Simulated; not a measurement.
# How long does CCSD(T) take for C11H12Ru?

C11H12Ru has 24 atoms, and is taken here as neutral and with spin multiplicity 1. A run at the CCSD(T)/def2-SVP level (245 basis functions) took 28 s, on one NVIDIA H100 GPU and 2 threads of an AMD EPYC 7R13 (Zen 3), building on an earlier run. Every run below took under a minute.

Neighbour distances: Ru–C 2.16 to 2.21 Å, C–C 1.43 to 1.52 Å, C–H 1.10 to 1.12 Å. Single points, run with an electronic-structure code. Settings: no search from other starts; core potential; started from an earlier run. Hardware for each run: one NVIDIA H100 GPU and 2 threads of an AMD EPYC 7R13 (Zen 3).

| Method | Basis | Energy (hartree) | Correlation energy (hartree) | HOMO–LUMO gap (eV) | Dipole (D) | Wall time | Notes |
| --- | --- | --- | --- | --- | --- | --- | --- |
| PBE-D4 | def2-SVP (245 functions) | −520.52582 | – | 3.76 | – | 6.5 s |  |
| r²SCAN-D4 | def2-TZVP (453 functions) | −521.30006 | – | 4.05 | 0.54 | 8.5 s | density fitting; also forces |
| B3LYP-D4 | def2-TZVP (453 functions) | −521.55346 | – | 5.42 | – | 6.0 s | density fitting |
| PBE0-D4 | def2-SVP (245 functions) | −520.52585 | – | 5.95 | – | 8.0 s |  |
| MP2 | def2-TZVP (453 functions) | −520.13397 | −2.38637 | – | – | 9.0 s | 11 frozen orbitals |
| RPA@PBE | def2-TZVP (453 functions) | −521.15236 | −3.53761 | – | – | 12 s | 11 frozen orbitals |
| CCSD(T) | def2-SVP (245 functions) | −519.36003 | −2.09221 | – | – | 28 s | 11 frozen orbitals |

No ratio to PBE-D4/def2-SVP is drawn for the higher levels, because of different settings or a start from an earlier run.

The CCSD(T)/def2-SVP run was launched with `dft run in.yaml --threads 2 --pin off --events-out ev --progress --plain --max-ram 22528MiB --backend cuda --devices 0, --max-vram 18GiB`.

Times are wall-clock times, each measured once on a host shared with other jobs, which makes it rough. Other jobs may have used the GPU too. The times of the program are those of a development build of December 2026. The results hold for the settings shown, and need not be converged.
